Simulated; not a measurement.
# How long does HSE06 take for AlB63N64?

The system is a supercell of composition AlB63N64 with a charge of −1 per cell. A run at the HSE06 level (128 atoms, 1×1×1 shifted k mesh) took 60 s, on one NVIDIA H100 GPU and 4 threads of an AMD EPYC 7R13 (Zen 3), building on an earlier run.

Cell: 128 atoms, edges of 9.953, 9.953 and 12.991 Å, angles of 90°, 90° and 120°, 8.71 Å³ per atom. Single points with forces, run with an electronic-structure code. Settings: spin-polarised; total moment held. Hardware for each run: one NVIDIA H100 GPU and 4 threads of an AMD EPYC 7R13 (Zen 3).

| Method | Basis | k mesh | Gap (eV) | Largest force (eV/Å) | Net moment (μB) | Wall time | Notes |
| --- | --- | --- | --- | --- | --- | --- | --- |
| PBE | PAW (an earlier set), 420 eV | 2×2×2 shifted | none | 0.153 | 1.00 | 26 s | started from an earlier run; also populations, field gradients and analysis of states |
| r²SCAN | PAW (an earlier set), 500 eV | 1×1×1 shifted | 0.17 | 0.214 | 1.00 | 4.5 s |  |
| HSE06 | PAW (an earlier set), 420 eV | 1×1×1 shifted | 0.39 | 0.237 | 1.00 | 60 s | started from an earlier run; also populations, field gradients and analysis of states |

No ratio to PBE is drawn for r²SCAN or HSE06, since the runs differ in settings. At one k point in this cell, the results of HSE06 may be off.

Times are wall-clock times, each measured once on a shared host, where other jobs can slow it. Other jobs may have used the GPU too. The times of the program are those of a development build of December 2026. With spin, its times can include a search for a lower state. Gaps lie between the cell's highest filled and lowest empty level on the k mesh. The 1×1×1 mesh is coarse, and a denser one would cost more. Results belong to these settings; their convergence is not shown here.
